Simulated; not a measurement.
# C2H9GaS: results and run times by method

C2H9GaS (SMILES [CH3][GaH-]([CH3])[SH2+]) has 13 atoms, and is taken here as neutral and with spin multiplicity 3, which need not be its ground state. A run at the PBE0/def2-TZVPD level (255 basis functions) needed 65 s, on 2 threads of an Arm Neoverse V2. Every run below took under five minutes.

Neighbour distances include: Ga–S 2.71 Å, Ga–C 1.99 Å, Ga–H 1.58 Å, S–H 1.35 Å. Single point, run with an electronic-structure code. Settings: def2-TZVPD (255 functions); unrestricted. PBE0 took 65 s on 2 threads of an Arm Neoverse V2. Result: energy −2404.00587 hartree.

Another geometry was used too. Neighbour distances include: Ga–S 2.65 Å, Ga–C 2.03 Å, Ga–H 1.57 Å, S–H 1.33 Å. Single point, computed with an electronic-structure code. Settings: def2-SVP (123 functions); unrestricted; no search from other starts. r²SCAN-D4 took 11 s on 2 threads of an Arm Neoverse V2. Result: energy −2403.92989 hartree.

The PBE0/def2-TZVPD run was launched with `dft run input.yaml --threads 2 --pin off --max-ram 5220MiB --events-out events.jsonl --progress --plain --runs-dir runs`.

Times are wall-clock times, each measured once on a shared host, where other jobs can slow it. The times of the program are those of a development build of December 2026. Unless noted, its times include a search for a lower state from other starts. Results belong to these settings; their convergence is not shown here.
